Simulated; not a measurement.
How long does r²SCAN take for Hf3TiO3?

The system is a crystal of composition Hf3TiO3. A run at the r²SCAN level (7 atoms, 8×8×8 k mesh) finished in 55 s, on 1 thread of an Intel Xeon at 2.5 GHz (Skylake/Cascade Lake). Every run below took under a minute.

Cell: 7 atoms, space group Pm-3m, edges of 4.481 Å, angles of 90°, 12.86 Å³ per atom. Single points with forces and stress, computed with an electronic-structure code. Settings: no spin polarisation. Hardware for each run: 1 thread of an Intel Xeon at 2.5 GHz (Skylake/Cascade Lake).

Method  Basis        k mesh  Gap (eV)  Pressure (GPa)  Wall time
PBE     PAW, 420 eV  6×6×6   none      0.1             13 s
r²SCAN  PAW, 500 eV  8×8×8   none      −4.1            55 s

No ratio is drawn from the two times, since the runs differ in settings.

The r²SCAN run was launched with:
    dft run input.yaml --threads 1 --pin off --max-ram 2560MiB --backend cpu --events-out ev --progress --plain --runs-dir out

Each time is the wall time of a single run on a shared host, where other jobs can slow it. The times of the program are those of a development build of December 2026. The results hold for the settings shown, and need not be converged.
